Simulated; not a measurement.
# Timings for C7H10O: r²SCAN, CCSD(T) and more

C7H10O (SMILES CC=C1CC1C(C)=O) has 18 atoms, and is taken here as neutral and with spin multiplicity 1. A run at the CCSD(T)/def2-SVP level (162 basis functions) finished in 31 s, on 2 threads of an Intel Xeon 6975P-C (Granite Rapids).

Neighbour distances: C–O 1.21 Å, C–C 1.33 to 1.54 Å, C–H 1.10 Å. Single points, computed with an electronic-structure code. Each one ran with 2 threads of an Intel Xeon 6975P-C (Granite Rapids).
- MP2 (def2-TZVPP, 388 functions; 8 frozen orbitals): 15 s; energy −347.20680 hartree, correlation energy −1.37950 hartree
- CCSD(T) (def2-SVP, 162 functions; 8 frozen orbitals): 31 s; energy −346.68497 hartree, correlation energy −1.24202 hartree

No cost ratio is given, since the runs differ in settings.

Another geometry was used too. Neighbour distances: C–O 1.21 Å, C–C 1.31 to 1.53 Å, C–H 1.08 to 1.09 Å. Single point, run with an electronic-structure code. Settings: def2-SVP (162 functions); no search from other starts. r²SCAN-D4 took 2.0 s on 2 threads of an Intel Xeon 6975P-C (Granite Rapids). Result: energy −347.46664 hartree, HOMO–LUMO gap 4.49 eV.

The CCSD(T)/def2-SVP run was launched with `dft run input.yaml --threads 2 --pin off --max-ram 5220MiB --events-out events.jsonl --progress --plain --runs-dir runs`.

Times are wall-clock times, each measured once on a shared host, where other jobs can slow it. The times of the program are those of a development build of December 2026. Unless noted, its times include a search for a lower state from other starts. The results hold for the settings shown, and need not be converged.
